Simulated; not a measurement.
# The cost of calculations on B6Bi

B6Bi has 7 atoms, and is taken here with a charge of +1 and with spin multiplicity 1. A run at the CCSD(T)/def2-TZVPP level (236 basis functions) needed 5.2 min, on 4 threads of an Arm Neoverse V2, building on an earlier run. Every run below took under ten minutes.

Neighbour distances: B–Bi 2.13 to 2.42 Å, B–B 1.52 to 1.96 Å. Single points, computed with an electronic-structure code. Settings: no search from other starts; core potential; started from an earlier run. Hardware for each run: 4 threads of an Arm Neoverse V2.

| Method | Basis | Energy (hartree) | Correlation energy (hartree) | HOMO–LUMO gap (eV) | Wall time | Notes |
| --- | --- | --- | --- | --- | --- | --- |
| PBE-D4 | def2-TZVP (236 functions) | −363.12054 | – | 1.10 | 2.5 s | also forces |
| B97M-V | def2-TZVP (236 functions) | −363.39781 | – | 1.34 | 7.0 s |  |
| r²SCAN-D4 | def2-TZVP (236 functions) | −363.31217 | – | 1.31 | 3.9 s |  |
| PBE0-D4 | def2-TZVP (236 functions) | −363.09950 | – | 2.49 | 4.5 s |  |
| r²SCAN0-D4 | def2-TZVP (236 functions) | −363.22956 | – | 2.64 | 4.6 s |  |
| ωB97X-V | def2-TZVP (236 functions) | −363.20739 | – | 6.19 | 8.0 s |  |
| MP2 | def2-TZVP (236 functions) | −362.17601 | −0.99322 | – | 4.1 s | 10 frozen orbitals |
| CCSD(T) | def2-TZVPP (236 functions) | −362.20654 | −1.02376 | – | 5.2 min | 10 frozen orbitals |

No ratio to PBE-D4/def2-TZVP is drawn for the higher levels, since the runs differ in settings.

The CCSD(T)/def2-TZVPP run was launched with `dft run in.yaml --threads 4 --pin off --events-out ev --progress --plain --max-ram 4787MiB`.

Each time is the wall time of a single run on a host shared with other jobs, which makes it rough. The times of the program are those of a development build of December 2026. Results belong to these settings; their convergence is not shown here.
